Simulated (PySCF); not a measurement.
# How long does PBE0 take for C2H4NaO2?

C2H4NaO2 has 9 atoms, and is taken here with a charge of +1 and with spin multiplicity 1. A run at the PBE0-D3(BJ)/def2-TZVP level (180 basis functions) needed 5.2 s in PySCF, on 1 thread of an Arm Neoverse V1. Every run below took under a minute.

Neighbour distances: Na–O 2.24 Å, C–O 1.18 to 1.45 Å, C–H 1.10 to 1.11 Å. Single points, computed with PySCF 2.14.0 (with in-house routines). Settings: def2-TZVP (180 functions); density fitting. Hardware for each run: 1 thread of an Arm Neoverse V1.
- BLYP-D3(BJ): 13 s; energy −391.22273 hartree, HOMO–LUMO gap 4.36 eV
- PBE-D3(BJ): 13 s; energy −390.89305 hartree, HOMO–LUMO gap 4.62 eV
- B97-2: 5.3 s; energy −391.17965 hartree, HOMO–LUMO gap 6.64 eV
- CAM-B3LYP-D3(BJ): 5.8 s; energy −391.16701 hartree, HOMO–LUMO gap 8.83 eV
- PBE0-D3(BJ): 5.2 s; energy −390.91084 hartree, HOMO–LUMO gap 6.93 eV

At the same numerical settings on the same kind of machine, B97-2 took about 0.40 times as long as PBE-D3(BJ). A ratio under one can come from fewer iterations or a quieter host. No ratio to PBE-D3(BJ) is drawn for CAM-B3LYP-D3(BJ) or PBE0-D3(BJ), because of possibly different loads on the hosts.

Times are wall-clock times, each measured once on a host shared with other jobs, which makes it rough. The results hold for the settings shown, and need not be converged.
